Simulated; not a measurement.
# How long does CCSD(T) take for C2H4S?

C2H4S has 7 atoms, and is taken here as neutral and with spin multiplicity 1. A run at the CCSD(T)/def2-TZVPP level (160 basis functions) finished in 17 s, on 2 threads of an Intel Xeon Platinum 8259CL (Cascade Lake).

Neighbour distances: C–S 1.57 to 1.82 Å, S–H 1.39 Å, C–H 1.09 Å. Single points, computed with an electronic-structure code. Settings: def2-TZVPP (160 functions). Each one ran with 2 threads of an Intel Xeon Platinum 8259CL (Cascade Lake).

| Method | Energy (hartree) | Correlation energy (hartree) | HOMO–LUMO gap (eV) | Wall time | Notes |
| --- | --- | --- | --- | --- | --- |
| PBE-D4 | −476.37265 | – | – | 1.5 s |  |
| r²SCAN-D4 | −476.56766 | – | – | 2.5 s |  |
| B3LYP-D4 | −476.67050 | – | – | 1.9 s |  |
| PBE0-D4 | −476.40473 | – | 4.31 | 1.9 s |  |
| ωB97M-V | −476.57066 | – | – | 5.5 s |  |
| CCSD(T) | −475.99047 | −0.57965 | – | 17 s | 7 frozen orbitals |

At the same numerical settings on the same kind of machine, r²SCAN-D4 took about 1.6 times as long as PBE-D4, ωB97M-V about 3.7 times and CCSD(T) about 11 times.

The CCSD(T) run was launched with `dft run in.yaml --threads 2 --pin off --events-out ev --progress --plain --max-ram 4352MiB`.

Times are wall-clock times, each measured once on a shared host, where other jobs can slow it. The times of the program are those of a development build of December 2026. Unless noted, its times include a search for a lower state from other starts. Results belong to these settings; their convergence is not shown here.
